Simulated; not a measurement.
# Ge6Si at 6 levels of theory: results, times and hardware

Ge6Si has 7 atoms, and is taken here as neutral and with spin multiplicity 1. A run at the MP2/def2-SVP level (210 basis functions) finished in 12 s, on 4 threads of an Intel Xeon Platinum 8175M (Skylake), building on an earlier run. Every run below took under a minute.

Neighbour distances: Ge–Ge 2.50 to 2.96 Å, Ge–Si 2.36 to 2.88 Å. Single points, computed with an electronic-structure code. Settings: no search from other starts; started from an earlier run. Hardware for each run: 4 threads of an Intel Xeon Platinum 8175M (Skylake).
- PBE-D4 (def2-TZVP, 325 functions; also forces): 9.5 s; energy −12749.68401 hartree, HOMO–LUMO gap 1.29 eV, dipole 0.39 D
- revPBE-D4 (def2-TZVP, 325 functions): 7.5 s; energy −12750.69675 hartree, HOMO–LUMO gap 1.30 eV
- r²SCAN-D4 (def2-TZVP, 325 functions): 15 s; energy −12751.58174 hartree, HOMO–LUMO gap 1.47 eV
- PBE0-D4 (def2-TZVP, 325 functions): 25 s; energy −12749.98939 hartree, HOMO–LUMO gap 2.58 eV
- r²SCAN0-D4 (def2-TZVP, 325 functions): 30 s; energy −12751.44949 hartree, HOMO–LUMO gap 2.68 eV
- MP2 (def2-SVP, 210 functions; 59 frozen orbitals): 12 s; energy −12740.93900 hartree, correlation energy −1.46622 hartree

No ratio to PBE-D4/def2-TZVP is drawn for the higher levels, since the runs differ in settings.

The MP2/def2-SVP run was launched with `dft run in.yaml --threads 4 --pin off --events-out ev --progress --plain --max-ram 4787MiB`.

Each time is the wall time of a single run on a host shared with other jobs, which makes it rough. The program was a development build of December 2026, and later builds may differ in speed. The results hold for the settings shown, and need not be converged.
